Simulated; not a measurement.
# C4H7B2N: results and run times by method

C4H7B2N (SMILES BB1C=CC(N)=C1) has 14 atoms, and is taken here as neutral and with spin multiplicity 1. A run at the r²SCAN-D4/def2-SVP level (133 basis functions) needed 5.7 s, on 2 threads of an AMD EPYC (Zen 3). Every run below took under ten seconds.

Neighbour distances include: C–N 1.36 Å, C–C 1.33 to 1.49 Å, B–C 1.54 to 1.62 Å, B–B 1.62 Å. Single points, run with an electronic-structure code. Hardware for each run: 2 threads of an AMD EPYC (Zen 3).
- r²SCAN-D4 (def2-SVP, 133 functions; no search from other starts): 5.7 s; energy −260.65515 hartree, HOMO–LUMO gap 2.06 eV
- HF (STO-3G, 42 functions): 0.79 s; energy −256.08062 hartree

No cost ratio is given, since the runs differ in settings.

The r²SCAN-D4/def2-SVP run was launched with `dft run input.yaml --threads 2 --pin off --max-ram 5220MiB --events-out events.jsonl --progress --plain --runs-dir runs`.

Times are wall-clock times, each measured once on a host shared with other jobs, which makes it rough. The times of the program are those of a development build of December 2026. Unless noted, its times include a search for a lower state from other starts. The results hold for the settings shown, and need not be converged.
